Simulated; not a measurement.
# What PBE and PBE0 cost for C3H9BrTi

C3H9BrTi has 14 atoms, and is taken here with a charge of −1 and with spin multiplicity 2. A run at the PBE0-D4/def2-TZVPD level (297 basis functions) took 2.3 min, on 4 threads of an Arm Neoverse N1.

Neighbour distances: Ti–Br 2.36 Å, Ti–C 2.05 Å, C–H 1.10 to 1.11 Å. Single points, computed with an electronic-structure code. Settings: def2-TZVPD (297 functions); unrestricted; no search from other starts. Hardware for each run: 4 threads of an Arm Neoverse N1.

| Method | Energy (hartree) | Wall time | Notes |
| --- | --- | --- | --- |
| PBE-D4 | −3542.70779 | 42 s | started from an earlier run |
| B97M-V | −3542.80878 | 2.9 min | started from an earlier run |
| PBE0-D4 | −3542.83778 | 2.3 min |  |

No ratio to PBE-D4 is drawn for B97M-V or PBE0-D4, because of different settings or a start from an earlier run. The highest filled level lies above zero in at least one run, where the extra charge is then held only by the finite basis.

The PBE0-D4 run was launched with `dft run in.yaml --threads 4 --pin off --events-out ev --progress --plain --max-ram 4787MiB`.

Each time is the wall time of a single run on a host shared with other jobs, which makes it rough. The program was a development build of December 2026, and later builds may differ in speed. The results hold for the settings shown, and need not be converged.
